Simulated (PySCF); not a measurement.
# The cost of calculations on C4H2ClN3O2

C4H2ClN3O2 (SMILES O=C(O)c1ncnc(Cl)n1) has 12 atoms, and is taken here as neutral and with spin multiplicity 1. An NMR calculation at the PBE0/pcSseg-1 level (187 basis functions) finished in 25 s in PySCF, on 1 thread of an Arm Neoverse V1. Every run below took under a minute.

Neighbour distances include: C–Cl 1.69 Å, C–O 1.20 to 1.33 Å, C–N 1.32 Å, C–C 1.51 Å. NMR calculations, run with PySCF 2.14.0 (with in-house routines). Settings: density fitting. Each run used 1 thread of an Arm Neoverse V1.
- BP86 (MINI, 56 functions): 9.9 s; mean C shielding 97.3 ppm, mean H shielding 20.63 ppm, HOMO–LUMO gap 2.19 eV
- PBE (MINI, 56 functions; also field gradients and a triplet excitation): 11 s; mean C shielding 97.3 ppm, mean H shielding 20.62 ppm, HOMO–LUMO gap 2.16 eV
- PBE0 (pcSseg-1, 187 functions; also field gradients): 25 s; mean C shielding 13.5 ppm, mean H shielding 23.48 ppm, HOMO–LUMO gap 5.52 eV

No ratio to PBE/MINI is drawn for PBE0/pcSseg-1, since the runs differ in settings.

Each time is the wall time of a single run on a shared host, where other jobs can slow it. Results belong to these settings; their convergence is not shown here.
